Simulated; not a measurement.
# The cost of calculations on C5H8GeSi

C5H8GeSi (SMILES C#CC=C1[CH2][GeH2][SiH2]1) has 15 atoms, and is taken here as neutral and with spin multiplicity 1. A run at the CCSD(T)/def2-SVP level (160 basis functions) finished in 53 s, on 4 threads of an Arm Neoverse V1. Every run below took under a minute.

Neighbour distances include: Ge–Si 2.39 Å, Ge–C 2.01 Å, Si–C 1.90 Å, C–C 1.22 to 1.51 Å. Single points, run with an electronic-structure code. Hardware for each run: 4 threads of an Arm Neoverse V1.
- MP2 (def2-TZVPP, 357 functions; 19 frozen orbitals): 15 s; energy −2559.43114 hartree, correlation energy −1.16742 hartree
- CCSD(T) (def2-SVP, 160 functions; 19 frozen orbitals): 53 s; energy −2558.76192 hartree, correlation energy −1.07669 hartree

No cost ratio is given, since the runs differ in settings.

Another geometry was used too. Neighbour distances include: Ge–Si 2.36 Å, Ge–C 2.01 Å, Si–C 1.90 Å, C–C 1.20 to 1.51 Å. Single point, computed with an electronic-structure code. Settings: def2-SVP (160 functions); no search from other starts. r²SCAN-D4 took 2.2 s on 4 threads of an Arm Neoverse V1. Result: energy −2561.07981 hartree.

The CCSD(T)/def2-SVP run was launched with `dft run input.yaml --threads 4 --pin off --max-ram 7830MiB --events-out events.jsonl --progress --plain --runs-dir runs`.

Times are wall-clock times, each measured once on a shared host, where other jobs can slow it. The times of the program are those of a development build of December 2026. Unless noted, its times include a search for a lower state from other starts. The results hold for the settings shown, and need not be converged.
